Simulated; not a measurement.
# C2H4OSi at 6 levels of theory: results, times and hardware

C2H4OSi has 8 atoms, and is taken here as neutral and with spin multiplicity 1. A run at the CCSD(T)/def2-TZVPP level (191 basis functions) took 49 s, on 2 threads of an Arm Neoverse V2. Every run below took under a minute.

Neighbour distances include: Si–O 1.63 Å, Si–C 1.67 Å, C–C 1.31 Å, Si–H 1.47 Å. Single points, run with an electronic-structure code. Settings: def2-TZVPP (191 functions). Each one ran with 2 threads of an Arm Neoverse V2.

| Method | Energy (hartree) | Correlation energy (hartree) | HOMO–LUMO gap (eV) | Wall time | Notes |
| --- | --- | --- | --- | --- | --- |
| PBE-D4 | −443.02820 | – | – | 1.9 s |  |
| r²SCAN-D4 | −443.24607 | – | – | 3.9 s |  |
| B3LYP-D4 | −443.39153 | – | – | 2.5 s |  |
| PBE0-D4 | −443.05743 | – | 4.80 | 2.5 s |  |
| ωB97M-V | −443.27631 | – | – | 8.0 s |  |
| CCSD(T) | −442.60710 | −0.72732 | – | 49 s | 8 frozen orbitals |

At the same numerical settings on the same kind of machine, r²SCAN-D4 took about 2.1 times as long as PBE-D4, ωB97M-V about 4.3 times and CCSD(T) about 26 times.

The CCSD(T) run was launched with `dft run in.yaml --threads 2 --pin off --events-out ev --progress --plain --max-ram 4352MiB`.

Each time is the wall time of a single run on a host shared with other jobs, which makes it rough. The times of the program are those of a development build of December 2026. Unless noted, its times include a search for a lower state from other starts. The results hold for the settings shown, and need not be converged.
